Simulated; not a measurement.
How long does CCSD(T) take for CH4B2O2?

CH4B2O2 (SMILES BOB1CO1) has 9 atoms, and is taken here as neutral and with spin multiplicity 1. A run at the CCSD(T)/def2-TZVPP level (211 basis functions) finished in 60 s, on 2 threads of an Intel Xeon at 2.6 GHz. Every run below took under five minutes.

Neighbour distances include: C–O 1.52 Å, B–O 1.33 to 1.36 Å, B–C 1.50 Å, C–H 1.09 Å. Single points, computed with an electronic-structure code. Each run used 2 threads of an Intel Xeon at 2.6 GHz.

Method        Basis                       Energy (hartree)  Correlation energy (hartree)  HOMO–LUMO gap (eV)  Dipole (D)  Wall time  Notes
BLYP-D4       def2-TZVPP (211 functions)  −240.76600        –                             4.72                –           2.0 s
revPBE-D4     def2-TZVPP (211 functions)  −240.75650        –                             4.74                –           1.8 s
B97M-V        def2-TZVPP (211 functions)  −240.79624        –                             5.34                –           7.5 s
r²SCAN-D4     def2-TZVPP (211 functions)  −240.68534        –                             5.36                1.00        3.8 s      also forces
CAM-B3LYP-D4  def2-TZVPP (211 functions)  −240.72174        –                             9.70                –           2.8 s
HSE06-D4      def2-TZVPP (211 functions)  −240.52556        –                             6.36                –           2.6 s
PBE0-D4       def2-TZVPP (211 functions)  −240.53839        –                             7.15                –           2.3 s
PBE-QIDH      def2-TZVPP (211 functions)  −240.49890        –                             –                   –           4.6 s      5 frozen orbitals
MP2           def2-QZVPP (405 functions)  −240.34996        −0.87912                      –                   –           17 s       5 frozen orbitals
RPA@PBE       def2-TZVPP (211 functions)  −240.71975        −1.31408                      –                   –           4.5 s      5 frozen orbitals
CCSD(T)       def2-TZVPP (211 functions)  −240.33659        −0.87747                      –                   –           60 s       5 frozen orbitals

At the same numerical settings on the same kind of machine, PBE-QIDH/def2-TZVPP took about 2.3 times as long as BLYP-D4/def2-TZVPP, RPA@PBE/def2-TZVPP about 2.2 times and CCSD(T)/def2-TZVPP about 30 times. No ratio to BLYP-D4/def2-TZVPP is drawn for r²SCAN-D4/def2-TZVPP or MP2/def2-QZVPP, since the runs differ in settings.

The CCSD(T)/def2-TZVPP run was launched with:
    dft run in.yaml --threads 2 --pin off --events-out ev --progress --plain --max-ram 4352MiB

Times are wall-clock times, each measured once on a shared host, where other jobs can slow it. The program was a development build of December 2026, and later builds may differ in speed. Unless noted, its times include a search for a lower state from other starts. Results belong to these settings; their convergence is not shown here.
